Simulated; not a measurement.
# KSi2H2 at 2 levels of theory: results, times and hardware

KSi2H2 (SMILES [SiH+]=[SiH][K]) has 5 atoms, and is taken here with a charge of +1 and with spin multiplicity 1. A run at the r²SCAN-D4/def2-SVP level (70 basis functions) needed 2.2 s, on 1 thread of an Arm Neoverse V2. Every run below took under ten seconds.

Neighbour distances: K–Si 3.38 Å, Si–Si 2.28 Å, Si–H 1.49 to 1.50 Å. Single points, computed with an electronic-structure code. Each one ran with 1 thread of an Arm Neoverse V2.
- r²SCAN-D4 (def2-SVP, 70 functions; no search from other starts): 2.2 s; energy −1179.47367 hartree
- HF (STO-3G, 33 functions): 0.14 s; energy −1165.27821 hartree

No cost ratio is given, since the runs differ in settings.

The r²SCAN-D4/def2-SVP run was launched with `dft run input.yaml --threads 1 --pin off --max-ram 2610MiB --events-out events.jsonl --progress --plain --runs-dir runs`.

Each time is the wall time of a single run on a host shared with other jobs, which makes it rough. The program was a development build of December 2026, and later builds may differ in speed. Unless noted, its times include a search for a lower state from other starts. The results hold for the settings shown, and need not be converged.
